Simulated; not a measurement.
# Sn2N2H6 at 3 levels of theory: results, times and hardware

Sn2N2H6 has 10 atoms, and is taken here with a charge of −1 and with spin multiplicity 2. A run at the PBE0-D4/def2-TZVPD level (240 basis functions) took 11 s, on 4 threads of an Arm Neoverse V1, building on an earlier run.

Neighbour distances: Sn–Sn 3.09 Å, Sn–N 2.07 Å, Sn–H 1.72 to 1.73 Å, N–H 1.02 Å. Single points, computed with an electronic-structure code. Settings: def2-TZVPD (240 functions); unrestricted; no search from other starts; core potential; started from an earlier run. Each run used 4 threads of an Arm Neoverse V1.

| Method | Energy (hartree) | Wall time |
| --- | --- | --- |
| PBE-D4 | −541.59775 | 6.0 s |
| r²SCAN-D4 | −541.83186 | 14 s |
| PBE0-D4 | −541.61474 | 11 s |

No ratio to PBE-D4 is drawn for r²SCAN-D4 or PBE0-D4, because of a start from an earlier run. The highest filled level lies above zero in at least one run, where the extra charge is then held only by the finite basis.

The PBE0-D4 run was launched with `dft run in.yaml --threads 4 --pin off --events-out ev --progress --plain --max-ram 3916MiB`.

Times are wall-clock times, each measured once on a shared host, where other jobs can slow it. The program was a development build of December 2026, and later builds may differ in speed. The results hold for the settings shown, and need not be converged.
